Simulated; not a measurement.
# SiH3ClF at 11 levels of theory: results, times and hardware

SiH3ClF has 6 atoms, and is taken here with a charge of −1 and with spin multiplicity 1. A run at the CCSD(T)/def2-TZVPPD level (190 basis functions) finished in 39 s, on 2 threads of an Arm Neoverse V2.

Neighbour distances: Si–Cl 2.46 Å, Si–F 1.69 Å, Si–H 1.49 Å. Single points, run with an electronic-structure code. Each run used 2 threads of an Arm Neoverse V2.

| Method | Basis | Energy (hartree) | Correlation energy (hartree) | HOMO–LUMO gap (eV) | Wall time | Notes |
| --- | --- | --- | --- | --- | --- | --- |
| PBE-D4 | def2-TZVPPD (190 functions) | −851.12031 | – | – | 1.7 s |  |
| revPBE-D4 | def2-TZVPPD (190 functions) | −851.38641 | – | – | 1.6 s |  |
| B97M-V | def2-TZVPPD (190 functions) | −851.32595 | – | – | 7.0 s |  |
| r²SCAN-D4 | def2-TZVPPD (190 functions) | −851.45814 | – | – | 3.6 s |  |
| HF | STO-3G (26 functions) | −839.89035 | – | – | 0.10 s |  |
| B3LYP-D4 | def2-TZVPPD (190 functions) | −851.60874 | – | – | 2.8 s |  |
| PBE0-D4 | def2-TZVPPD (190 functions) | −851.18675 | – | 6.75 | 2.5 s |  |
| ωB97M-V | def2-TZVPPD (190 functions) | −851.48144 | – | – | 8.0 s |  |
| B2PLYP | def2-TZVPPD (190 functions) | −851.25393 | – | – | 4.1 s | 11 frozen orbitals |
| MP2 | def2-QZVPPD (320 functions) | −850.49819 | −0.65917 | – | 10 s | 11 frozen orbitals |
| CCSD(T) | def2-TZVPPD (190 functions) | −850.47568 | −0.66233 | – | 39 s | 11 frozen orbitals |

With matching settings and hardware, ωB97M-V/def2-TZVPPD took about 4.8 times as long as PBE-D4/def2-TZVPPD, B2PLYP/def2-TZVPPD about 2.5 times and CCSD(T)/def2-TZVPPD about 24 times. No ratio to PBE-D4/def2-TZVPPD is drawn for MP2/def2-QZVPPD, since the runs differ in settings.

The CCSD(T)/def2-TZVPPD run was launched with `dft run in.yaml --threads 2 --pin off --events-out ev --progress --plain --max-ram 5222MiB`.

Times are wall-clock times, each measured once on a shared host, where other jobs can slow it. The program was a development build of December 2026, and later builds may differ in speed. Unless noted, its times include a search for a lower state from other starts. Results belong to these settings; their convergence is not shown here.
